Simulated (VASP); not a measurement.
What PBE and HSE06 cost for CaNiH3

The system is a crystal of composition CaNiH3. A run at the HSE06 level (5 atoms, 5×5×5 k mesh) took 21 min in VASP, with 4 MPI ranks on an Intel Xeon Platinum 8375C (Ice Lake).

Cell: 5 atoms, space group Pm-3m, edges of 3.551 Å, angles of 90°, 8.96 Å³ per atom. Single points with populations, computed with VASP 6.6.1. Settings: spin-polarised.

Method     Basis                       k mesh  Gap (eV)  Pressure (GPa)  Wall time  Hardware                                                 Notes
PBE        PAW (Ca_sv, H, Ni), 520 eV  8×8×8   none      −1.6            75 s       1 MPI rank, Intel Xeon Platinum 8488C (Sapphire Rapids)
PBEsol     PAW (Ca_sv, H, Ni), 600 eV  4×4×4   none      −4.8            24 s       1 MPI rank, AMD EPYC 7R13 (Zen 3)
r²SCAN-D4  PAW (Ca_sv, H, Ni), 660 eV  7×7×7   none      −4.5            2.4 min    1 MPI rank, AMD EPYC 7R13 (Zen 3)                        also fields on a grid

No ratio to PBE is drawn for r²SCAN-D4, since the runs differ in hardware and settings. The time of r²SCAN-D4 includes a first step with PBE, which took 40 s. A busy host probably lengthened the run of PBEsol.

Another cell: 5 atoms, space group Pm-3m, edges of 3.589 Å, angles of 90°, 9.25 Å³ per atom. Single point with populations, computed with VASP 6.6.1. Settings: plane waves to 520 eV with PAW (Ca_sv, H, Ni); a 5×5×5 k mesh; spin-polarised. HSE06 took 21 min with 4 MPI ranks on an Intel Xeon Platinum 8375C (Ice Lake). Result: no gap, pressure −4.8 GPa, net moment 0.72 μB.

The time of HSE06 includes a first step with PBE, which took 11 s.

Each step of the HSE06 run was launched with:
    mpirun -np 4 vasp_std > vasp.out

Times are wall-clock times, each measured once on a host shared with other jobs, which makes it rough. Some runs may not have reached the lowest state. Results belong to these settings; their convergence is not shown here.
